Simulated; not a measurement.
# How long does CCSD(T) take for CH5AlF2OSi?

CH5AlF2OSi (SMILES C[Si](F)(F)[O][AlH2]) has 11 atoms, and is taken here as neutral and with spin multiplicity 1. A run at the CCSD(T)/def2-TZVPP level (278 basis functions) finished in 91 s, on 4 threads of an AMD EPYC 9R45 (Zen 5).

Neighbour distances include: Si–F 1.59 Å, Si–O 1.60 Å, Al–O 1.69 Å, Si–C 1.84 Å. Single points, computed with an electronic-structure code. Hardware for each run: 4 threads of an AMD EPYC 9R45 (Zen 5).

| Method | Basis | Energy (hartree) | Correlation energy (hartree) | HOMO–LUMO gap (eV) | Dipole (D) | Wall time | Notes |
| --- | --- | --- | --- | --- | --- | --- | --- |
| PBE-D4 | def2-TZVPP (278 functions) | −847.75011 | – | 5.14 | 2.08 | 1.3 s | also forces |
| r²SCAN-D4 | def2-TZVPP (278 functions) | −848.17692 | – | 5.86 | 2.11 | 2.2 s | also forces |
| B3LYP-D4 | def2-TZVPP (278 functions) | −848.43166 | – | 6.84 | 2.16 | 2.4 s | also forces |
| PBE0-D4 | def2-TZVPP (278 functions) | −847.81273 | – | 7.25 | – | 1.5 s |  |
| ωB97X-V | def2-TZVPP (278 functions) | −848.17889 | – | 11.59 | – | 3.5 s |  |
| B2PLYP | def2-TZVPP (278 functions) | −847.94878 | – | – | – | 2.6 s | 14 frozen orbitals |
| MP2 | def2-QZVPP (518 functions) | −847.03930 | −1.19279 | – | – | 9.5 s | 14 frozen orbitals |
| CCSD(T) | def2-TZVPP (278 functions) | −846.97941 | −1.16574 | – | – | 91 s | 14 frozen orbitals |

With matching settings and hardware, r²SCAN-D4/def2-TZVPP took about 1.7 times as long as PBE-D4/def2-TZVPP, and B3LYP-D4/def2-TZVPP about 1.8 times. No ratio to PBE-D4/def2-TZVPP is drawn for the other higher levels, since the runs differ in settings.

The CCSD(T)/def2-TZVPP run was launched with `dft run in.yaml --threads 4 --pin off --events-out ev --progress --plain --max-ram 10444MiB`.

Times are wall-clock times, each measured once on a shared host, where other jobs can slow it. The times of the program are those of a development build of December 2026. Unless noted, its times include a search for a lower state from other starts. The results hold for the settings shown, and need not be converged.
